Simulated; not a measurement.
# Timings for C3H9LiSi: HF and r²SCAN

C3H9LiSi has 14 atoms, and is taken here as neutral and with spin multiplicity 1. A run at the r²SCAN-D4/def2-SVP level (114 basis functions) finished in 5.4 s, on 2 threads of an Intel Xeon at 2.5 GHz (Skylake/Cascade Lake). Every run below took under ten seconds.

Neighbour distances include: Si–C 1.92 Å, Li–Si 2.52 Å, C–C 1.52 Å, Li–C 2.37 Å. Single points, run with an electronic-structure code. Each one ran with 2 threads of an Intel Xeon at 2.5 GHz (Skylake/Cascade Lake).
- r²SCAN-D4 (def2-SVP, 114 functions; no search from other starts): 5.4 s; energy −416.34209 hartree
- HF (STO-3G, 38 functions): 0.60 s; energy −410.34455 hartree

No ratio is drawn from the two times, since the runs differ in settings.

The r²SCAN-D4/def2-SVP run was launched with `dft run input.yaml --threads 2 --pin off --max-ram 4350MiB --events-out events.jsonl --progress --plain --runs-dir runs`.

Times are wall-clock times, each measured once on a shared host, where other jobs can slow it. The times of the program are those of a development build of December 2026. Unless noted, its times include a search for a lower state from other starts. Results belong to these settings; their convergence is not shown here.
